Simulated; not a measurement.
# How long does r²SCAN take for LiNi2Zn?

The system is a crystal of composition LiNi2Zn. A relaxation of cell and atoms at the r²SCAN level (4 atoms, 14×14×14 k mesh) needed 98 s, on 1 thread of an Arm Neoverse V1. Every run below took under five minutes.

Starting cell: 4 atoms, space group Fm-3m, edges of 4.024 Å, angles of 60°, 11.52 Å³ per atom. Relaxations of cell and atoms, computed with an electronic-structure code. Settings: a 14×14×14 k mesh; no spin polarisation. Hardware for each run: 1 thread of an Arm Neoverse V1.

| Method | Basis | Relaxed volume (Å³/atom) | Gap (eV) | Wall time |
| --- | --- | --- | --- | --- |
| PBE | PAW, 420 eV | 11.55 | none | 32 s |
| r²SCAN | PAW, 500 eV | 11.07 | none | 98 s |

No ratio is drawn from the two times, since the runs differ in settings.

The r²SCAN run was launched with `dft run input.yaml --threads 1 --pin off --max-ram 2560MiB --backend cpu --events-out ev --progress --plain --runs-dir out`.

Each time is the wall time of a single run on a host shared with other jobs, which makes it rough. The times of the program are those of a development build of December 2026. The results hold for the settings shown, and need not be converged.
